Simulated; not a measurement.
# Timings for GaAlPNH6O2: BLYP, CCSD(T) and more

GaAlPNH6O2 (SMILES N[PH][Ga]([OH])[O][AlH2]) has 12 atoms, and is taken here as neutral and with spin multiplicity 1. A run at the CCSD(T)/def2-TZVPP level (309 basis functions) needed 13 s, on one NVIDIA H100 GPU and 2 threads of an AMD EPYC 7R13 (Zen 3). Every run below took under a minute.

Neighbour distances include: Ga–P 2.31 Å, Ga–O 1.78 to 1.79 Å, P–N 1.71 Å, Al–O 1.68 Å. Single points, run with an electronic-structure code. Each one ran with one NVIDIA H100 GPU and 2 threads of an AMD EPYC 7R13 (Zen 3).

| Method | Basis | Energy (hartree) | Correlation energy (hartree) | HOMO–LUMO gap (eV) | Dipole (D) | Wall time | Notes |
| --- | --- | --- | --- | --- | --- | --- | --- |
| BLYP-D4 | def2-TZVPP (309 functions) | −2717.73508 | – | 4.01 | – | 15 s |  |
| revPBE-D4 | def2-TZVPP (309 functions) | −2717.37865 | – | 4.07 | – | 13 s |  |
| B97M-V | def2-TZVPP (309 functions) | −2717.11630 | – | 4.42 | – | 13 s |  |
| r²SCAN-D4 | def2-TZVPP (309 functions) | −2717.51888 | – | 4.60 | 1.88 | 14 s | also forces |
| HSE06-D4 | def2-TZVPP (309 functions) | −2716.94247 | – | 5.16 | – | 13 s |  |
| PBE0-D4 | def2-TZVPP (309 functions) | −2716.96609 | – | 5.92 | – | 12 s |  |
| r²SCAN0-D4 | def2-TZVPP (309 functions) | −2717.45060 | – | 6.29 | – | 12 s |  |
| PBE-QIDH | def2-TZVPP (309 functions) | −2716.42205 | – | – | – | 13 s | 22 frozen orbitals |
| MP2 | def2-QZVPP (580 functions) | −2715.35353 | −1.47080 | – | – | 10 s | 22 frozen orbitals |
| RPA@PBE | def2-TZVPP (309 functions) | −2715.54788 | −1.83443 | – | – | 3.9 s | 22 frozen orbitals |
| CCSD(T) | def2-TZVPP (309 functions) | −2715.04221 | −1.22747 | – | – | 13 s | 22 frozen orbitals |

No ratio to BLYP-D4/def2-TZVPP is drawn for the higher levels, because of different settings or a GPU on a shared host. A busy host probably lengthened several of these runs.

The CCSD(T)/def2-TZVPP run was launched with `dft run in.yaml --threads 2 --pin off --events-out ev --progress --plain --max-ram 32768MiB --backend cuda --devices 0, --max-vram 18GiB`.

Times are wall-clock times, each measured once on a shared host, where other jobs can slow it. Other jobs may have used the GPU too. The program was a development build of December 2026, and later builds may differ in speed. Unless noted, its times include a search for a lower state from other starts. The results hold for the settings shown, and need not be converged.
